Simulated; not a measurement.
# Timings for CH7BOSi2: PBE, CCSD(T) and more

CH7BOSi2 has 12 atoms, and is taken here as neutral and with spin multiplicity 1. A run at the CCSD(T)/def2-TZVPP level (275 basis functions) needed 3.0 min, on 4 threads of an Arm Neoverse V1.

Neighbour distances include: Si–O 1.70 Å, Si–C 1.86 Å, B–Si 2.03 to 2.22 Å, B–O 1.37 Å. Single points, run with an electronic-structure code. Hardware for each run: 4 threads of an Arm Neoverse V1.

| Method | Basis | Energy (hartree) | Correlation energy (hartree) | HOMO–LUMO gap (eV) | Dipole (D) | Wall time | Notes |
| --- | --- | --- | --- | --- | --- | --- | --- |
| PBE-D4 | def2-TZVPP (275 functions) | −721.03018 | – | 4.28 | 1.91 | 3.1 s | also forces |
| r²SCAN-D4 | def2-TZVPP (275 functions) | −721.37730 | – | 4.76 | 1.93 | 6.0 s | also forces |
| PBE0-D4 | def2-TZVPP (275 functions) | −721.10363 | – | 6.43 | – | 3.7 s |  |
| ωB97M-V | def2-TZVPP (275 functions) | −721.40242 | – | 10.53 | 1.95 | 14 s | also forces |
| ωB97X-V | def2-TZVPP (275 functions) | −721.37725 | – | 10.93 | – | 9.5 s |  |
| B2PLYP | def2-TZVPP (275 functions) | −721.15163 | – | – | – | 6.5 s | 13 frozen orbitals |
| MP2 | def2-QZVPP (521 functions) | −720.31994 | −0.79762 | – | – | 28 s | 13 frozen orbitals |
| CCSD(T) | def2-TZVPP (275 functions) | −720.32703 | −0.82941 | – | – | 3.0 min | 13 frozen orbitals |

On like hardware and at like settings, r²SCAN-D4/def2-TZVPP took about 2.0 times as long as PBE-D4/def2-TZVPP, and ωB97M-V/def2-TZVPP about 4.6 times. No ratio to PBE-D4/def2-TZVPP is drawn for the other higher levels, since the runs differ in settings.

The CCSD(T)/def2-TZVPP run was launched with `dft run in.yaml --threads 4 --pin off --events-out ev --progress --plain --max-ram 10444MiB`.

Each time is the wall time of a single run on a host shared with other jobs, which makes it rough. The times of the program are those of a development build of December 2026. Unless noted, its times include a search for a lower state from other starts. Results belong to these settings; their convergence is not shown here.
